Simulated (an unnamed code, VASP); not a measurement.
# Timings for ZrTiS6: r²SCAN

The system is a crystal of composition ZrTiS6. A relaxation of cell and atoms at the r²SCAN+rVV10 level (8 atoms, 4×4×4 k mesh) needed 79 min in VASP, with 1 MPI rank on an Intel Xeon.

Starting cell: 8 atoms, space group R-3m, edges of 6.117 Å, angles of 74.3°, 25.91 Å³ per atom. Relaxation of cell and atoms, computed with VASP 6.6.1. Settings: plane waves to 550 eV with PAW (S, Ti_sv, Zr_sv); a 4×4×4 k mesh; no spin polarisation. r²SCAN+rVV10 took 79 min with 1 MPI rank on an Intel Xeon. Result: relaxed volume 26.61 Å³/atom, no gap.

The time of r²SCAN+rVV10 includes a first relaxation with PBE, which took 17 min.

Starting cell: 8 atoms, space group P1, edges of 5.381, 5.399 and 5.396 Å, angles of 91.7°, 92.3° and 90.4°, 19.57 Å³ per atom. Relaxation of cell and atoms, run with the unnamed code. Further output: fields on a grid. Settings: plane waves to 420 eV with PAW; a 4×4×4 k mesh; no spin polarisation; PBEsol. Result: relaxed volume 18.44 Å³/atom, gap 0.30 eV.

Each step of the r²SCAN+rVV10 run was launched with `mpirun -np 1 vasp_std > vasp.out`.

Each time is the wall time of a single run on a host shared with other jobs, which makes it rough. Gaps are read on the k mesh, which can miss the band edges. Results belong to these settings; their convergence is not shown here.
